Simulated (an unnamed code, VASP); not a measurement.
# How long does HSE06 take for MgGa11O17?

The system is a supercell of composition MgGa11O17 with a charge of +1 per cell. A run at the HSE06 level (29 atoms, 1×1×1 shifted k mesh) took 30 s in the unnamed code, on 8 threads of an Arm Neoverse V1, building on an earlier run.

Cell: 29 atoms, edges of 9.250, 5.877 and 6.416 Å, angles of 103.3°, 103.9° and 90°, 11.34 Å³ per atom. Single points with forces, run with the unnamed code. Settings: a 1×1×1 shifted k mesh; no spin polarisation. Each run used 8 threads of an Arm Neoverse V1.

| Method | Basis | Gap (eV) | Largest force (eV/Å) | Wall time | Notes |
| --- | --- | --- | --- | --- | --- |
| LDA | PAW (an earlier set), 420 eV | 3.36 | 0.356 | 3.3 s |  |
| PBE | PAW (an earlier set), 550 eV | 3.49 | 0.014 | 4.3 s |  |
| r²SCAN | PAW (an earlier set), 500 eV | 3.95 | 0.281 | 5.5 s |  |
| HSE06 | PAW (an earlier set), 420 eV | 5.24 | 0.338 | 30 s | started from an earlier run; also populations and analysis of states |

No ratio to PBE is drawn for r²SCAN or HSE06, since the runs differ in settings. From LDA to HSE06 the gap goes from 3.36 to 5.24 eV. At one k point in this cell, the results of HSE06 may be off.

The cell is the same as above. Single points with forces and stress, computed with VASP 6.6.1. Settings: no spin polarisation.

| Method | Basis | k mesh | Largest force (eV/Å) | Hardware | Notes |
| --- | --- | --- | --- | --- | --- |
| PBE | PAW (Ga_d, Mg, O), 520 eV | 1×1×1 | 0.701 | 1 MPI rank, Intel Xeon | also fields on a grid |
| r²SCAN | PAW (Ga_d, Mg, O), 580 eV | 1×1×1 shifted | 0.177 | 1 MPI rank, AMD EPYC (Zen 5) | symmetry off |
| HSE06 | PAW (Ga_d, Mg, O), 520 eV | 1×1×1 shifted | 0.316 | 1 MPI rank, AMD EPYC (Zen 5) | PRECFOCK = Fast; symmetry off |

The HSE06 (unnamed code) run was launched with `dft run input.yaml --threads 8 --pin off --max-ram 19783MiB --backend cpu --events-out ev --progress --plain --runs-dir out`.

Each time is the wall time of a single run on a shared host, where other jobs can slow it. The times of the unnamed code are those of a development build of December 2026. Gaps lie between the cell's highest filled and lowest empty level on the k mesh. The 1×1×1 mesh is coarse, and a denser one would cost more. The results hold for the settings shown, and need not be converged.
